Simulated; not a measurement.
# ScF3: results and run times by method

ScF3 has 4 atoms, and is taken here as neutral and with spin multiplicity 5, which need not be its ground state. A run at the CCSD(T)/def2-TZVPP level (157 basis functions) took 3.7 min, on 4 threads of an Arm Neoverse V1, building on an earlier run. Every run below took under five minutes.

Neighbour distances: Sc–F 2.06 to 2.07 Å. No bond of normal length joins ScF2 and F, which come within 3.38 Å. Single points, computed with an electronic-structure code. Settings: unrestricted; no search from other starts; started from an earlier run. Hardware for each run: 4 threads of an Arm Neoverse V1.

| Method | Basis | Energy (hartree) | Correlation energy (hartree) | Wall time | Notes |
| --- | --- | --- | --- | --- | --- |
| LDA | def2-TZVP (138 functions) | −1056.28229 | – | 7.0 s |  |
| PBE-D4 | def2-TZVP (138 functions) | −1059.66330 | – | 42 s |  |
| r²SCAN-D4 | def2-TZVP (138 functions) | −1060.00964 | – | 20 s |  |
| HF | def2-TZVP (138 functions) | −1058.08804 | – | 4.4 s |  |
| B3LYP-D4 | def2-TZVP (138 functions) | −1060.17716 | – | 8.0 s |  |
| CAM-B3LYP-D4 | def2-TZVP (138 functions) | −1060.10133 | – | 11 s |  |
| PBE0-D4 | def2-TZVP (138 functions) | −1059.67547 | – | 8.5 s |  |
| MP2 | def2-TZVP (138 functions) | −1058.96928 | −0.88123 | 10 s | 8 frozen orbitals |
| RPA@PBE | def2-TZVP (138 functions) | −1059.53047 | −1.57800 | 40 s | 8 frozen orbitals |
| CCSD(T) | def2-TZVPP (157 functions) | −1059.05055 | −0.95831 | 3.7 min | 8 frozen orbitals |

No ratio to PBE-D4/def2-TZVP is drawn for the higher levels, because of different settings or a start from an earlier run.

The CCSD(T)/def2-TZVPP run was launched with `dft run in.yaml --threads 4 --pin off --events-out ev --progress --plain --max-ram 3916MiB`.

Times are wall-clock times, each measured once on a shared host, where other jobs can slow it. The program was a development build of December 2026, and later builds may differ in speed. Results belong to these settings; their convergence is not shown here.
